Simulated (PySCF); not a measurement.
# What BP86 and PBE0 cost for C8H11

C8H11 (SMILES C=C(C)C1C=C[CH+]C1) has 19 atoms, and is taken here with a charge of +1 and with spin multiplicity 1. A TDDFT calculation at the PBE0/def2-SVPD level (248 basis functions) finished in 42 s in PySCF, on 1 thread of an Arm Neoverse V2. Every run below took under a minute.

Neighbour distances: C–C 1.33 to 1.56 Å, C–H 1.08 to 1.10 Å. TDDFT calculation with polarisability and fields on a grid, computed with PySCF 2.14.0 (with in-house routines). Settings: def2-SVPD (248 functions); density fitting. PBE0 (6 singlets and 2 triplets) took 42 s on 1 thread of an Arm Neoverse V2. Result: lowest singlet excitation 3.33 eV, HOMO–LUMO gap 4.10 eV.

Neighbour distances: C–C 1.33 to 1.56 Å, C–H 1.08 to 1.10 Å. TDDFT calculation with polarisability, computed with PySCF 2.14.0 (with in-house routines). Settings: 3-21G (94 functions); density fitting; continuum solvent, chloroform. BP86 (1 singlet and 5 triplets; Tamm–Dancoff) took 11 s on 1 thread of an Arm Neoverse V1. Result: lowest singlet excitation 3.28 eV, HOMO–LUMO gap 2.42 eV.

Each time is the wall time of a single run on a host shared with other jobs, which makes it rough. The results hold for the settings shown, and need not be converged.
